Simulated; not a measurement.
# How long does r²SCAN take for SiPH2O?

SiPH2O (SMILES O.[Si][P]) has 5 atoms, and is taken here as neutral and with spin multiplicity 2. A run at the r²SCAN-D4/def2-SVP level (60 basis functions) finished in 1.3 s, on 2 threads of an Intel Xeon at 2.7 GHz.

Neighbour distances: Si–P 2.11 Å, O–H 0.96 Å. No bond of normal length joins H2O and SiP, which come within 2.64 Å. Single points, run with an electronic-structure code. Settings: unrestricted. Each run used 2 threads of an Intel Xeon at 2.7 GHz.

| Method | Basis | Energy (hartree) | Wall time | Notes |
| --- | --- | --- | --- | --- |
| r²SCAN-D4 | def2-SVP (60 functions) | −706.84193 | 1.3 s | no search from other starts |
| HF | STO-3G (25 functions) | −697.37565 | 0.69 s |  |

No cost ratio is given, since the runs differ in settings. ⟨S²⟩ of the unrestricted determinant reaches 1.47, against 0.75 for a pure spin state.

The r²SCAN-D4/def2-SVP run was launched with `dft run input.yaml --threads 2 --pin off --max-ram 4350MiB --events-out events.jsonl --progress --plain --runs-dir runs`.

Times are wall-clock times, each measured once on a shared host, where other jobs can slow it. The times of the program are those of a development build of December 2026. Unless noted, its times include a search for a lower state from other starts. The results hold for the settings shown, and need not be converged.
